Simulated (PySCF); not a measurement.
What LDA and B3LYP cost for C2H2N3

C2H2N3 (SMILES C1=NNC=[N+]=1) has 7 atoms, and is taken here with a charge of +1 and with spin multiplicity 1. A run at the B3LYP-D3(BJ)/def2-TZVP level (167 basis functions) needed 8.4 s in PySCF, on 1 thread of an Arm Neoverse N1. Every run below took under ten seconds.

Neighbour distances: N–N 1.37 Å, C–N 1.24 to 1.36 Å, N–H 1.03 Å, C–H 1.09 Å. Single points, computed with PySCF 2.14.0 (with in-house routines). Settings: density fitting.

Method        Basis                      Energy (hartree)  HOMO–LUMO gap (eV)  Wall time  Hardware
LDA           def2-SVP (80 functions)    −239.03317        2.00                4.1 s      1 thread, Arm Neoverse N1
B3LYP-D3(BJ)  def2-TZVP (167 functions)  −241.29348        3.71                8.4 s      1 thread, Arm Neoverse N1
PBE0-D3(BJ)   def2-TZVP (167 functions)  −241.01878        4.22                3.8 s      1 thread, Arm Neoverse V1

No ratio to LDA/def2-SVP is drawn for B3LYP-D3(BJ)/def2-TZVP or PBE0-D3(BJ)/def2-TZVP, since the runs differ in hardware or settings.

Each time is the wall time of a single run on a shared host, where other jobs can slow it. The results hold for the settings shown, and need not be converged.
